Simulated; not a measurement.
Timings for C2H5F2In: HF and r²SCAN

C2H5F2In has 10 atoms, and is taken here as neutral and with spin multiplicity 1. A run at the r²SCAN-D4/def2-SVP level (107 basis functions) took 1.4 s, on 2 threads of an Intel Xeon Platinum 8375C (Ice Lake).

Neighbour distances: In–F 2.24 Å, C–C 1.32 Å, F–H 1.01 Å, C–H 1.08 Å. No bond of normal length joins C2H4, InF and HF, which come within 1.38 Å. Single points, computed with an electronic-structure code. Each one ran with 2 threads of an Intel Xeon Platinum 8375C (Ice Lake).

Method     Basis                     Energy (hartree)  HOMO–LUMO gap (eV)  Wall time  Notes
r²SCAN-D4  def2-SVP (107 functions)  −468.80082        4.81                1.4 s      no search from other starts; core potential
HF         STO-3G (52 functions)     −5956.53569       –                   0.44 s

No ratio is drawn from the two times, since the runs differ in settings.

The r²SCAN-D4/def2-SVP run was launched with:
    dft run input.yaml --threads 2 --pin off --max-ram 4350MiB --events-out events.jsonl --progress --plain --runs-dir runs

Each time is the wall time of a single run on a host shared with other jobs, which makes it rough. The program was a development build of December 2026, and later builds may differ in speed. Unless noted, its times include a search for a lower state from other starts. Results belong to these settings; their convergence is not shown here.
